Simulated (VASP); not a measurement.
# The cost of calculations on Os

The system is a crystal of composition Os. A run at the r²SCAN level (8 atoms, 4×4×4 k mesh) took 5.9 min in VASP, with 1 MPI rank on an Intel Xeon Platinum 8488C (Sapphire Rapids).

Cell: 8 atoms, space group P2_1/c, edges of 5.106, 4.644 and 5.134 Å, angles of 90°, 105.6° and 90°, 14.66 Å³ per atom. Single points with forces and stress, run with VASP 6.6.1. Settings: no spin polarisation.

| Method | Basis | k mesh | Gap (eV) | Pressure (GPa) | Largest force (eV/Å) | Wall time | Hardware | Notes |
| --- | --- | --- | --- | --- | --- | --- | --- | --- |
| PBE | PAW (Os), 520 eV | 6×6×6 | none | 3.6 | 0.042 | 11 min | 1 MPI rank, virtual AMD Turin |  |
| PBEsol | PAW (Os), 600 eV | 4×4×4 | none | −6.7 | 0.068 | 2.3 min | 1 MPI rank, AMD EPYC (Zen 5) |  |
| r²SCAN | PAW (Os), 520 eV | 4×4×4 | none | −2.6 | 0.064 | 5.9 min | 1 MPI rank, Intel Xeon Platinum 8488C (Sapphire Rapids) | also fields on a grid |

No ratio to PBE is drawn for r²SCAN, since the runs differ in hardware and settings. The time of r²SCAN includes a first step with PBE, which took 96 s. A busy host probably lengthened the run of PBE.

Each step of the r²SCAN run was launched with `mpirun -np 1 vasp_std > vasp.out`.

Each time is the wall time of a single run on a shared host, where other jobs can slow it. The results hold for the settings shown, and need not be converged.
